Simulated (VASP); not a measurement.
# The cost of calculations on SrMg

The system is a crystal of composition SrMg. A run at the r²SCAN level (2 atoms, 7×7×5 k mesh) needed 94 s in VASP, with 1 MPI rank on an AMD EPYC (Zen 5). Every run below took under ten minutes.

Starting cell: 2 atoms, space group P4/mmm, edges of 3.990, 3.990 and 5.386 Å, angles of 90°, 42.88 Å³ per atom. Relaxations of cell and atoms, run with VASP 6.6.1. Settings: plane waves to 600 eV with PAW (Mg, Sr_sv); a 6×6×4 k mesh; no spin polarisation.
- LDA: 2.3 min with 1 MPI rank on an Intel Xeon; relaxed volume 33.20 Å³/atom, no gap
- PBE: 5.9 min with 1 MPI rank on an AMD EPYC (Zen 3); relaxed volume 36.77 Å³/atom, no gap

No cost ratio is given, since the runs differ in hardware and settings.

Another cell: 2 atoms, edges of 4.222, 4.222 and 4.131 Å, angles of 90°, 36.82 Å³ per atom. Single point with forces and stress, computed with VASP 6.6.1. Settings: plane waves to 660 eV with PAW (Mg, Sr_sv); a 7×7×5 k mesh; no spin polarisation. r²SCAN took 94 s with 1 MPI rank on an AMD EPYC (Zen 5). Result: no gap, pressure 0.0 GPa.

The time of r²SCAN includes a first step with PBE, which took 23 s.

Each step of the r²SCAN run was launched with `mpirun -np 1 vasp_std > vasp.out`.

Each time is the wall time of a single run on a shared host, where other jobs can slow it. Results belong to these settings; their convergence is not shown here.
